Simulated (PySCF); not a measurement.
# The cost of calculations on PrN3H8O

PrN3H8O has 13 atoms, and is taken here with a charge of +1 and with spin multiplicity 1. A run at the TPSS level (126 basis functions) needed 21 s in PySCF, on 2 threads of an Arm Neoverse V1, building on an earlier run.

Neighbour distances include: Pr–O 2.44 Å, Pr–N 2.13 Å, Pr–H 2.85 to 2.86 Å, O–H 0.97 Å. Single points with forces, run with PySCF 2.14.0. Settings: Pr lcecp-2-SVP with ECP47, N def2-SVP, H def2-SVP, O def2-SVP (126 functions); density fitting; one f electron in the core, outside the multiplicity; started from an earlier run. Hardware for each run: 2 threads of an Arm Neoverse V1.
- BP86: 13 s; energy −283.38730 hartree, HOMO–LUMO gap 4.32 eV
- TPSS: 21 s; energy −283.33953 hartree, HOMO–LUMO gap 4.47 eV

No cost ratio is given, because of a start from an earlier run.

The TPSS run was launched with `OMP_NUM_THREADS=2 python run.py`.

Each time is the wall time of a single run on a host shared with other jobs, which makes it rough. The results hold for the settings shown, and need not be converged.
